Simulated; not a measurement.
CH3GeN: results and run times by method

CH3GeN has 6 atoms, and is taken here with a charge of −1 and with spin multiplicity 2. A run at the r²SCAN-D4/def2-SVPD level (102 basis functions) needed 3.6 s, on 2 threads of an Intel Xeon Platinum 8259CL (Cascade Lake).

Neighbour distances: Ge–C 2.07 Å, C–N 1.23 Å, Ge–H 1.71 Å, N–H 1.03 Å. No bond of normal length joins CH2GeN and H, which come within 1.95 Å. Single points, run with an electronic-structure code. Settings: unrestricted. Each run used 2 threads of an Intel Xeon Platinum 8259CL (Cascade Lake).

Method     Basis                      Energy (hartree)  Wall time  Notes
r²SCAN-D4  def2-SVPD (102 functions)  −2171.20631       3.6 s      no search from other starts
HF         STO-3G (31 functions)      −2144.32282       0.44 s

No cost ratio is given, since the runs differ in settings. The highest filled level lies above zero in at least one run, where the extra charge is then held only by the finite basis.

The r²SCAN-D4/def2-SVPD run was launched with:
    dft run input.yaml --threads 2 --pin off --max-ram 4350MiB --events-out events.jsonl --progress --plain --runs-dir runs

Times are wall-clock times, each measured once on a shared host, where other jobs can slow it. The program was a development build of December 2026, and later builds may differ in speed. Unless noted, its times include a search for a lower state from other starts. The results hold for the settings shown, and need not be converged.
